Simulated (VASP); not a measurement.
# The cost of calculations on CsEu

The system is a crystal of composition CsEu. A run at the r²SCAN level (2 atoms, 10×10×5 k mesh) took 14 min in VASP, with 1 MPI rank on an Intel Xeon.

Cell: 2 atoms, space group P-6m2, edges of 4.464, 4.464 and 8.009 Å, angles of 90°, 90° and 120°, 69.12 Å³ per atom. Single points with forces, stress and populations, computed with VASP 6.6.1. Settings: spin-polarised. Each one ran with 1 MPI rank on an Intel Xeon.
- LDA (plane waves to 600 eV with PAW (Cs_sv, Eu); 9×9×12 mesh): 30 min; no gap, pressure −1.1 GPa, net moment 7.42 μB
- PBE (plane waves to 600 eV with PAW (Cs_sv, Eu); 9×9×5 mesh; also fields on a grid): 5.5 min; no gap, pressure −0.2 GPa, net moment 7.47 μB
- r²SCAN (plane waves to 520 eV with PAW (Cs_sv, Eu); 10×10×5 mesh; also fields on a grid): 14 min; no gap, pressure −0.3 GPa, net moment 7.95 μB

No ratio to PBE is drawn for r²SCAN, since the runs differ in settings. The time of r²SCAN includes a first step with PBE, which took 3.7 min.

Each step of the r²SCAN run was launched with `mpirun -np 1 vasp_std > vasp.out`.

Times are wall-clock times, each measured once on a shared host, where other jobs can slow it. Results belong to these settings; their convergence is not shown here.
